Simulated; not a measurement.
# InSnH4F at 2 levels of theory: results, times and hardware

InSnH4F (SMILES [F][InH2-][SnH2+]) has 7 atoms, and is taken here as neutral and with spin multiplicity 1. A run at the r²SCAN-D4/def2-SVP level (86 basis functions) needed 0.87 s, on 2 threads of an Intel Xeon 6975P-C (Granite Rapids). Every run below took under ten seconds.

Neighbour distances: In–Sn 3.05 Å, In–F 1.99 Å, Sn–H 1.77 Å, In–H 1.69 Å. Single points, computed with an electronic-structure code. Each one ran with 2 threads of an Intel Xeon 6975P-C (Granite Rapids).
- r²SCAN-D4 (def2-SVP, 86 functions; no search from other starts; core potential): 0.87 s; energy −506.67391 hartree, HOMO–LUMO gap 2.94 eV
- HF (STO-3G, 63 functions): 0.54 s; energy −11746.48891 hartree

No cost ratio is given, since the runs differ in settings.

The r²SCAN-D4/def2-SVP run was launched with `dft run input.yaml --threads 2 --pin off --max-ram 4350MiB --events-out events.jsonl --progress --plain --runs-dir runs`.

Each time is the wall time of a single run on a shared host, where other jobs can slow it. The program was a development build of December 2026, and later builds may differ in speed. Unless noted, its times include a search for a lower state from other starts. The results hold for the settings shown, and need not be converged.
